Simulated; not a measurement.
# The cost of calculations on ZrGeH4OCl4

ZrGeH4OCl4 has 11 atoms, and is taken here as neutral and with spin multiplicity 1. A run at the CCSD(T)/def2-TZVPP level needed 17 s, on one NVIDIA H100 GPU and 2 threads of an AMD EPYC 7R13 (Zen 3). Every run below took under a minute.

Neighbour distances include: Zr–Ge 3.58 Å, Zr–Cl 2.34 to 2.82 Å, Zr–O 1.99 Å, Ge–O 1.82 Å. The geometry comes from a search for a transition state. Single points, run with an electronic-structure code. Settings: def2-TZVPP; core potential.

| Method | Energy (hartree) | Dipole (D) | Wall time | Hardware | Notes |
| --- | --- | --- | --- | --- | --- |
| LDA | −4033.15511 | 4.07 | 1.6 s | 8 threads, Intel Xeon 6975P-C (Granite Rapids) | also forces |
| PBE-D4 | −4041.79517 | 3.99 | 2.2 s | 8 threads, Intel Xeon 6975P-C (Granite Rapids) | also forces |
| B97M-V | −4042.05338 | 3.96 | 6.9 s | 8 threads, Intel Xeon 6975P-C (Granite Rapids) | also forces |
| r²SCAN-D4 | −4042.78963 | 4.10 | 3.8 s | 8 threads, Intel Xeon 6975P-C (Granite Rapids) | also forces |
| B3LYP-D4 | −4043.06557 | 4.08 | 5.4 s | 8 threads, Intel Xeon 6975P-C (Granite Rapids) | also forces |
| PBE0-D4 | −4041.96748 | 4.12 | 5.3 s | 8 threads, Intel Xeon 6975P-C (Granite Rapids) | also forces |
| ωB97M-V | −4042.59896 | 4.15 | 11 s | 8 threads, Intel Xeon 6975P-C (Granite Rapids) | also forces |
| PBE-QIDH | −4041.23492 | – | 5.8 s | 8 threads, Intel Xeon 6975P-C (Granite Rapids) |  |
| MP2 | −4039.14816 | – | 4.6 s | 8 threads, Intel Xeon 6975P-C (Granite Rapids) |  |
| CCSD(T) | −4039.28166 | – | 17 s | 1 × NVIDIA H100 + 2 threads, AMD EPYC 7R13 (Zen 3) |  |

On like hardware and at like settings, r²SCAN-D4 took about 1.7 times as long as PBE-D4, and ωB97M-V about 4.9 times. No ratio to PBE-D4 is drawn for PBE-QIDH, MP2 or CCSD(T), since the runs differ in hardware or settings.

The MP2 run was launched with `dft run input.yaml --threads 8 --pin off --max-ram 18432MiB --backend cpu --events-out ev --progress --plain --runs-dir out`.

Each time is the wall time of a single run on a shared host, where other jobs can slow it. Other jobs may have used the GPU too. The program was a development build of December 2026, and later builds may differ in speed. Unless noted, its times include a search for a lower state from other starts. Results belong to these settings; their convergence is not shown here.
